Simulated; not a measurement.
# Timings for Zr4H4O10: PBE, PBE0 and more

Zr4H4O10 has 18 atoms, and is taken here with a charge of +1 and with spin multiplicity 2. A run at the PBE0-D4/def2-SVP level (284 basis functions) took 39 s, on 4 threads of an Intel Xeon Platinum 8488C (Sapphire Rapids). Every run below took under a minute.

Neighbour distances include: Zr–Zr 3.02 to 3.41 Å, Zr–O 1.94 to 2.79 Å, O–O 1.50 to 1.51 Å, Zr–H 1.85 to 1.87 Å. Single points, run with an electronic-structure code. Settings: def2-SVP (284 functions); unrestricted; no search from other starts; core potential. Each run used 4 threads of an Intel Xeon Platinum 8488C (Sapphire Rapids).

| Method | Energy (hartree) | Wall time | Notes |
| --- | --- | --- | --- |
| PBE-D4 | −941.81069 | 14 s | started from an earlier run |
| HF | −936.56034 | 28 s | started from an earlier run |
| PBE0-D4 | −941.60010 | 39 s |  |

No ratio to PBE-D4 is drawn for PBE0-D4, since the runs differ in settings.

The PBE0-D4 run was launched with `dft run in.yaml --threads 4 --pin off --events-out ev --progress --plain --max-ram 6963MiB`.

Each time is the wall time of a single run on a shared host, where other jobs can slow it. The program was a development build of December 2026, and later builds may differ in speed. The results hold for the settings shown, and need not be converged.
